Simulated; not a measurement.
# VBr3: results and run times by method

The system is a crystal of composition VBr3. A run at the r²SCAN level (4 atoms, 8×8×10 k mesh) needed 7.9 min, on 1 thread of an Intel Xeon at 2.7 GHz. Every run below took under ten minutes.

Cell: 4 atoms, space group Cmmm, edges of 7.568, 7.568 and 3.721 Å, angles of 90°, 90° and 141°, 33.53 Å³ per atom. Single points with forces, stress and populations, computed with an electronic-structure code. Settings: an 8×8×10 k mesh; spin-polarised. Hardware for each run: 1 thread of an Intel Xeon at 2.7 GHz.
- PBE (plane waves to 420 eV with PAW; also bands on a path, DOS, Bader charges and fields on a grid): 4.5 min; no gap, pressure 0.0 GPa, largest force 0.001 eV/Å, net moment 2.00 μB
- r²SCAN (plane waves to 500 eV with PAW): 7.9 min; no gap, pressure 0.0 GPa, largest force 0.032 eV/Å, net moment 2.00 μB

No cost ratio is given, since the runs differ in settings.

The r²SCAN run was launched with `dft run input.yaml --threads 1 --pin off --max-ram 2560MiB --backend cpu --events-out ev --progress --plain --runs-dir out`.

Times are wall-clock times, each measured once on a shared host, where other jobs can slow it. The times of the program are those of a development build of December 2026. With spin, its times can include a search for a lower state. Some runs may not have reached the lowest state. Results belong to these settings; their convergence is not shown here.
